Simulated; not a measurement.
# The cost of calculations on AlGeH6OF

AlGeH6OF has 10 atoms, and is taken here as neutral and with spin multiplicity 1. A geometry optimisation at the BHLYP-D4/def2-SVP level (108 basis functions) finished in 54 s, on 2 threads of an Intel Xeon 6975P-C (Granite Rapids). Every run below took under a minute.

Neighbour distances at the start include: Ge–F 1.73 Å, Ge–O 1.75 Å, Al–O 1.70 Å, Ge–H 1.52 to 1.53 Å. No bond of normal length joins AlGeH4OF and H2, which come within 2.22 Å. Geometry optimisation, run with an electronic-structure code. Settings: def2-SVP (108 functions). BHLYP-D4 took 54 s on 2 threads of an Intel Xeon 6975P-C (Granite Rapids). Result: energy −2497.60376 hartree, dipole 1.78 D.

Neighbour distances at the start include: Ge–F 1.76 Å, Ge–O 1.77 Å, Al–O 1.73 Å, Ge–H 1.54 to 1.55 Å. No bond of normal length joins AlGeH4OF and H2, which come within 2.22 Å. Geometry optimisation, computed with an electronic-structure code. Settings: def2-SVP (108 functions). PBE-D4 took 23 s on 4 threads of an Arm Neoverse V2. Result: energy −2497.04759 hartree, dipole 1.39 D.

The BHLYP-D4 run was launched with `dft run input.yaml --threads 2 --pin off --max-ram 3072MiB --backend cpu --events-out ev --progress --plain --runs-dir out`.

Each time is the wall time of a single run on a shared host, where other jobs can slow it. The program was a development build of December 2026, and later builds may differ in speed. Unless noted, its times include a search for a lower state from other starts. Results belong to these settings; their convergence is not shown here.
